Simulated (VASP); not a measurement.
What PBE and r²SCAN cost for PuRu2

The system is a crystal of composition PuRu2. A run at the r²SCAN-D4+U level (6 atoms, 6×6×6 k mesh) finished in 21 min in VASP, with 1 MPI rank on an Intel Xeon 6975P-C (Granite Rapids).

Cell: 6 atoms, space group Fd-3m, edges of 5.379 Å, angles of 60°, 18.34 Å³ per atom. Single point with populations and fields on a grid, computed with VASP 6.6.1. Settings: plane waves to 500 eV with PAW (Pu, Ru_pv); a 6×6×6 k mesh; spin-polarised. PBE+U (U = 4 eV on Pu) took 7.0 min with 1 MPI rank on an AMD EPYC 7R13 (Zen 3). Result: no gap, pressure −1.2 GPa, net moment 7.27 μB.

A busy host probably lengthened the run of PBE+U.

Another cell: 6 atoms, space group Fd-3m, edges of 5.360 Å, angles of 60°, 18.15 Å³ per atom. Single point with populations, run with VASP 6.6.1. Settings: plane waves to 800 eV with PAW (Pu, Ru_pv); a 6×6×6 k mesh; spin-polarised. r²SCAN-D4+U (U = 2 eV on Pu) took 21 min with 1 MPI rank on an Intel Xeon 6975P-C (Granite Rapids). Result: no gap, pressure −2.8 GPa, net moment 6.63 μB.

The time of r²SCAN-D4+U includes a first step with PBE, which took 7.9 min.

Each step of the r²SCAN-D4+U run was launched with:
    mpirun -np 1 vasp_std > vasp.out

Times are wall-clock times, each measured once on a shared host, where other jobs can slow it. Some runs may not have reached the lowest state. Results belong to these settings; their convergence is not shown here.
